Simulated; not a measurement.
# Timings for Zn5H18O5: PBE and PBE0

Zn5H18O5 has 28 atoms, and is taken here as neutral and with spin multiplicity 3, which need not be its ground state. A run at the PBE0-D4/def2-TZVP level (503 basis functions) took 23 s, on one NVIDIA H100 GPU and 2 threads of an AMD EPYC 7R13 (Zen 3).

Neighbour distances: Zn–Zn 2.62 to 2.66 Å, Zn–O 2.01 to 2.22 Å, Zn–H 1.56 to 1.82 Å, O–H 0.97 to 1.03 Å. No bond of normal length joins Zn3H10O3, ZnH4O and ZnH4O, which come within 1.35 Å. Single points, run with an electronic-structure code. Settings: def2-TZVP (503 functions); unrestricted; no search from other starts; density fitting. Each run used one NVIDIA H100 GPU and 2 threads of an AMD EPYC 7R13 (Zen 3).

| Method | Energy (hartree) | Wall time | Notes |
| --- | --- | --- | --- |
| PBE-D4 | −9282.19136 | 18 s | started from an earlier run |
| PBE0-D4 | −9282.25930 | 23 s |  |

No cost ratio is given, since the runs differ in settings.

The PBE0-D4 run was launched with `dft run in.yaml --threads 2 --pin off --events-out ev --progress --plain --max-ram 32768MiB --backend cuda --devices 0, --max-vram 18GiB`.

Each time is the wall time of a single run on a shared host, where other jobs can slow it. Other jobs may have used the GPU too. The times of the program are those of a development build of December 2026. The results hold for the settings shown, and need not be converged.
